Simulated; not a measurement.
# LuNiBC at 3 levels of theory: results, times and hardware

The system is a crystal of composition LuNiBC. A relaxation of cell and atoms at the r²SCAN level (8 atoms, 10×10×4 k mesh) took 56 s, on 8 threads of an Arm Neoverse V2. Every run below took under a minute.

Starting cell: 8 atoms, space group P4/nmm, edges of 3.511, 3.511 and 7.566 Å, angles of 90°, 11.66 Å³ per atom. Relaxations of cell and atoms, run with an electronic-structure code. Settings: a 10×10×4 k mesh; no spin polarisation. Hardware for each run: 8 threads of an Arm Neoverse V2.

| Method | Basis | Relaxed volume (Å³/atom) | Gap (eV) | Wall time | Notes |
| --- | --- | --- | --- | --- | --- |
| PBE | PAW, 420 eV | 11.53 | none | 25 s |  |
| PBEsol | PAW, 420 eV | 11.12 | none | 31 s |  |
| r²SCAN | PAW, 500 eV | 11.35 | none | 56 s | also fields on a grid |

No ratio to PBE is drawn for r²SCAN, since the runs differ in settings.

The r²SCAN run was launched with `dft run input.yaml --threads 8 --pin off --max-ram 14336MiB --backend cpu --events-out ev --progress --plain --runs-dir out`.

Times are wall-clock times, each measured once on a host shared with other jobs, which makes it rough. The times of the program are those of a development build of December 2026. The results hold for the settings shown, and need not be converged.
